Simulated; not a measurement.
# In16P15F at 3 levels of theory: results, times and hardware

The system is a supercell of composition In16P15F with a charge of +1 per cell. A run at the HSE06 level (32 atoms, 1×1×1 shifted k mesh) took 41 s, on one NVIDIA H100 GPU and 2 threads of an AMD EPYC 7R13 (Zen 3), building on an earlier run. Every run below took under a minute.

Cell: 32 atoms, edges of 10.233 Å, angles of 109.5°, 25.78 Å³ per atom. Single points with forces, computed with an electronic-structure code. Settings: a 1×1×1 shifted k mesh; spin-polarised; total moment held. Each run used one NVIDIA H100 GPU and 2 threads of an AMD EPYC 7R13 (Zen 3).
- PBE (plane waves to 550 eV with PAW (an earlier set)): 3.2 s; gap 0.22 eV, largest force 0.009 eV/Å, net moment 1.00 μB
- r²SCAN (plane waves to 500 eV with PAW (an earlier set)): 3.2 s; gap 0.35 eV, largest force 0.178 eV/Å, net moment 1.00 μB
- HSE06 (plane waves to 420 eV with PAW (an earlier set); started from an earlier run; also populations, field gradients and analysis of states): 41 s; gap 0.66 eV, largest force 0.215 eV/Å, net moment 1.00 μB

No ratio to PBE is drawn for r²SCAN or HSE06, since the runs differ in settings. At one k point in this cell, the results of HSE06 may be off.

Times are wall-clock times, each measured once on a host shared with other jobs, which makes it rough. Other jobs may have used the GPU too. The program was a development build of December 2026, and later builds may differ in speed. With spin, its times can include a search for a lower state. Gaps lie between the cell's highest filled and lowest empty level on the k mesh. The 1×1×1 mesh is coarse, and a denser one would cost more. Results belong to these settings; their convergence is not shown here.
